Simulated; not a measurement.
# What HF and r²SCAN cost for C2H3O

C2H3O (SMILES O.[C][CH]) has 6 atoms, and is taken here as neutral and with spin multiplicity 2. A run at the r²SCAN-D4/def2-SVP level (57 basis functions) took 2.2 s, on 1 thread of an Intel Xeon Platinum 8175M (Skylake). Every run below took under ten seconds.

Neighbour distances: C–C 1.19 Å, O–H 0.96 Å, C–H 1.06 Å. No bond of normal length joins C2H and H2O, which come within 2.06 Å. Single points, run with an electronic-structure code. Settings: unrestricted. Each run used 1 thread of an Intel Xeon Platinum 8175M (Skylake).

| Method | Basis | Energy (hartree) | Wall time | Notes |
| --- | --- | --- | --- | --- |
| r²SCAN-D4 | def2-SVP (57 functions) | −152.82703 | 2.2 s | no search from other starts |
| HF | STO-3G (18 functions) | −150.16183 | 0.18 s |  |

No ratio is drawn from the two times, since the runs differ in settings. ⟨S²⟩ of the unrestricted determinant reaches 1.23, against 0.75 for a pure spin state.

The r²SCAN-D4/def2-SVP run was launched with `dft run input.yaml --threads 1 --pin off --max-ram 2610MiB --events-out events.jsonl --progress --plain --runs-dir runs`.

Each time is the wall time of a single run on a shared host, where other jobs can slow it. The program was a development build of December 2026, and later builds may differ in speed. Unless noted, its times include a search for a lower state from other starts. The results hold for the settings shown, and need not be converged.
